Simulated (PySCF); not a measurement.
# What CAM-B3LYP and PBE0 cost for C6H8PSi

C6H8PSi (SMILES C=Cc1[p-]ccc1[SiH3]) has 16 atoms, and is taken here with a charge of −1 and with spin multiplicity 1. An NMR calculation at the PBE0/pcSseg-1 level (190 basis functions) finished in 32 s in PySCF, on 1 thread of an Arm Neoverse V1. Every run below took under a minute.

Neighbour distances include: C–P 1.74 to 1.76 Å, Si–C 1.85 Å, C–C 1.34 to 1.43 Å, Si–H 1.48 Å. NMR calculations, run with PySCF 2.14.0 (with in-house routines). Settings: pcSseg-1 (190 functions); density fitting. Each one ran with 1 thread of an Arm Neoverse V1.
- CAM-B3LYP: 30 s; mean C shielding 50.0 ppm, mean H shielding 26.39 ppm, HOMO–LUMO gap 6.48 eV
- PBE0 (also field gradients and a triplet excitation): 32 s; mean C shielding 55.6 ppm, mean H shielding 26.25 ppm, HOMO–LUMO gap 4.38 eV
- ωB97X-D (continuum solvent, cyclohexane; also field gradients): 38 s; mean C shielding 53.2 ppm, mean H shielding 26.28 ppm, HOMO–LUMO gap 7.75 eV

No ratio to CAM-B3LYP is drawn for PBE0 or ωB97X-D, since the runs differ in settings.

Each time is the wall time of a single run on a host shared with other jobs, which makes it rough. The results hold for the settings shown, and need not be converged.
